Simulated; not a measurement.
# C3H6F2OSe: results and run times by method

C3H6F2OSe (SMILES COC(F)(F)C[SeH]) has 13 atoms, and is taken here as neutral and with spin multiplicity 1. A run at the CCSD(T)/def2-SVP level (146 basis functions) finished in 56 s, on 4 threads of an Arm Neoverse V1. Every run below took under a minute.

Neighbour distances include: C–Se 1.97 Å, C–F 1.37 to 1.38 Å, C–O 1.35 to 1.43 Å, C–C 1.52 Å. Single points, computed with an electronic-structure code. Hardware for each run: 4 threads of an Arm Neoverse V1.
- MP2 (def2-TZVPP, 318 functions; 15 frozen orbitals): 10 s; energy −2792.35980 hartree, correlation energy −1.51208 hartree
- CCSD(T) (def2-SVP, 146 functions; 15 frozen orbitals): 56 s; energy −2791.35724 hartree, correlation energy −1.27754 hartree

No cost ratio is given, since the runs differ in settings.

Another geometry was used too. Neighbour distances include: C–Se 1.96 Å, C–F 1.35 to 1.38 Å, C–O 1.35 to 1.42 Å, C–C 1.53 Å. Single point, run with an electronic-structure code. Settings: def2-SVP (146 functions); no search from other starts. r²SCAN-D4 took 2.4 s on 4 threads of an Arm Neoverse V1. Result: energy −2793.60078 hartree.

The CCSD(T)/def2-SVP run was launched with `dft run input.yaml --threads 4 --pin off --max-ram 7830MiB --events-out events.jsonl --progress --plain --runs-dir runs`.

Times are wall-clock times, each measured once on a host shared with other jobs, which makes it rough. The program was a development build of December 2026, and later builds may differ in speed. Unless noted, its times include a search for a lower state from other starts. Results belong to these settings; their convergence is not shown here.
